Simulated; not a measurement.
# CH7KN2Si: results and run times by method

CH7KN2Si has 12 atoms, and is taken here as neutral and with spin multiplicity 1. A run at the CCSD(T)/def2-SVP level (119 basis functions) finished in 19 s, on 2 threads of an Intel Xeon at 2.7 GHz. Every run below took under a minute.

Neighbour distances include: K–Si 3.25 Å, K–N 2.45 to 2.76 Å, Si–N 1.68 to 1.83 Å, Si–C 1.91 Å. Single points, run with an electronic-structure code. Each one ran with 2 threads of an Intel Xeon at 2.7 GHz.

| Method | Basis | Energy (hartree) | Correlation energy (hartree) | HOMO–LUMO gap (eV) | Dipole (D) | Wall time | Notes |
| --- | --- | --- | --- | --- | --- | --- | --- |
| PBE0 | def2-TZVPD (253 functions) | −1040.92734 | – | 3.91 | 7.34 | 16 s | also forces |
| MP2 | def2-TZVPP (266 functions) | −1039.99623 | −0.91446 | – | – | 11 s | 13 frozen orbitals |
| CCSD(T) | def2-SVP (119 functions) | −1039.43475 | −0.71617 | – | – | 19 s | 13 frozen orbitals |

No ratio to PBE0/def2-TZVPD is drawn for MP2/def2-TZVPP or CCSD(T)/def2-SVP, since the runs differ in settings.

Another geometry was used too. Neighbour distances include: K–Si 3.14 Å, K–N 2.38 to 2.70 Å, Si–N 1.67 to 1.79 Å, Si–C 1.91 Å. Single point, run with an electronic-structure code. Settings: def2-SVP (119 functions); no search from other starts. r²SCAN-D4 took 3.3 s on 2 threads of an Intel Xeon at 2.7 GHz. Result: energy −1040.88593 hartree.

The CCSD(T)/def2-SVP run was launched with `dft run input.yaml --threads 2 --pin off --max-ram 4350MiB --events-out events.jsonl --progress --plain --runs-dir runs`.

Times are wall-clock times, each measured once on a host shared with other jobs, which makes it rough. The program was a development build of December 2026, and later builds may differ in speed. Unless noted, its times include a search for a lower state from other starts. Results belong to these settings; their convergence is not shown here.
